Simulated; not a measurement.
# How long does r²SCAN take for C4H6S?

C4H6S (SMILES CSC1=CC1) has 11 atoms, and is taken here as neutral and with spin multiplicity 1. A run at the r²SCAN-D4/def2-SVP level (104 basis functions) finished in 0.97 s, on 2 threads of an Intel Xeon 6975P-C (Granite Rapids).

Neighbour distances: C–S 1.71 to 1.82 Å, C–C 1.30 to 1.51 Å, C–H 1.06 to 1.09 Å. Single points, run with an electronic-structure code. Hardware for each run: 2 threads of an Intel Xeon 6975P-C (Granite Rapids).

| Method | Basis | Energy (hartree) | HOMO–LUMO gap (eV) | Wall time | Notes |
| --- | --- | --- | --- | --- | --- |
| r²SCAN-D4 | def2-SVP (104 functions) | −553.76842 | 4.83 | 0.97 s | no search from other starts |
| HF | STO-3G (35 functions) | −546.17568 | – | 0.14 s |  |

No ratio is drawn from the two times, since the runs differ in settings.

The r²SCAN-D4/def2-SVP run was launched with `dft run input.yaml --threads 2 --pin off --max-ram 5220MiB --events-out events.jsonl --progress --plain --runs-dir runs`.

Each time is the wall time of a single run on a shared host, where other jobs can slow it. The times of the program are those of a development build of December 2026. Unless noted, its times include a search for a lower state from other starts. The results hold for the settings shown, and need not be converged.
